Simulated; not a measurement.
# How long does r²SCAN take for Li7Ti5O12?

The system is a periodic cell of composition Li7Ti5O12. A relaxation of cell and atoms at the r²SCAN level (48 atoms, 6×6×6 k mesh) needed 28 min, on 4 threads of an Intel Xeon 6975P-C (Granite Rapids).

Starting cell: 48 atoms, space group C2/m, edges of 17.734, 5.911 and 5.911 Å, angles of 60°, 9.13 Å³ per atom. Relaxations of cell and atoms, run with an electronic-structure code. Further output: fields on a grid. Settings: a 6×6×6 k mesh; no spin polarisation. Each one ran with 4 threads of an Intel Xeon 6975P-C (Granite Rapids).

| Method | Basis | Relaxed volume (Å³/atom) | Gap (eV) | Wall time |
| --- | --- | --- | --- | --- |
| PBEsol | PAW, 420 eV | 8.79 | none | 22 min |
| r²SCAN | PAW, 500 eV | 8.90 | none | 28 min |

No cost ratio is given, since the runs differ in settings.

The r²SCAN run was launched with `dft run input.yaml --threads 4 --pin off --max-ram 14336MiB --backend cpu --events-out ev --progress --plain --runs-dir out`.

Each time is the wall time of a single run on a host shared with other jobs, which makes it rough. The times of the program are those of a development build of December 2026. Results belong to these settings; their convergence is not shown here.
